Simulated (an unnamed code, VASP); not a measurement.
The cost of calculations on CoSi2

The system is a crystal of composition CoSi2. A run at the HSE06 level (3 atoms, 6×6×6 k mesh) finished in 12 s in the unnamed code, on 4 threads of an Intel Xeon Platinum 8175M (Skylake).

Cell: 3 atoms, space group Fm-3m, edges of 3.757 Å, angles of 60°, 12.49 Å³ per atom. Single points with forces and stress, run with the unnamed code. Settings: a 6×6×6 k mesh; no spin polarisation.

Method  Basis                         Gap (eV)  Pressure (GPa)  Wall time  Hardware
PBE     PAW, 420 eV                   none      5.1             0.45 s     4 threads, Arm Neoverse V1
r²SCAN  PAW, 500 eV                   none      0.2             5.5 s      8 threads, Intel Xeon at 2.1 GHz (Emerald Rapids)
HSE06   PAW (an earlier set), 420 eV  none      −1.9            12 s       4 threads, Intel Xeon Platinum 8175M (Skylake)

No ratio to PBE is drawn for r²SCAN or HSE06, since the runs differ in hardware and settings.

The starting cell is the same as above. Relaxations of cell and atoms, run with VASP 6.6.1. Settings: a 14×14×14 k mesh; no spin polarisation. Each one ran with 1 MPI rank on an Intel Xeon.

Method  Basis                 Relaxed volume (Å³/atom)  Gap (eV)
PBE     PAW (Co, Si), 600 eV  12.82                     none
r²SCAN  PAW (Co, Si), 660 eV  12.50                     none

The HSE06 run was launched with:
    dft run input.yaml --threads 4 --pin off --max-ram 10240MiB --backend cpu --events-out ev --progress --plain --runs-dir out

Each time is the wall time of a single run on a host shared with other jobs, which makes it rough. The unnamed code was a development build of December 2026, and later builds may differ in speed. Results belong to these settings; their convergence is not shown here.
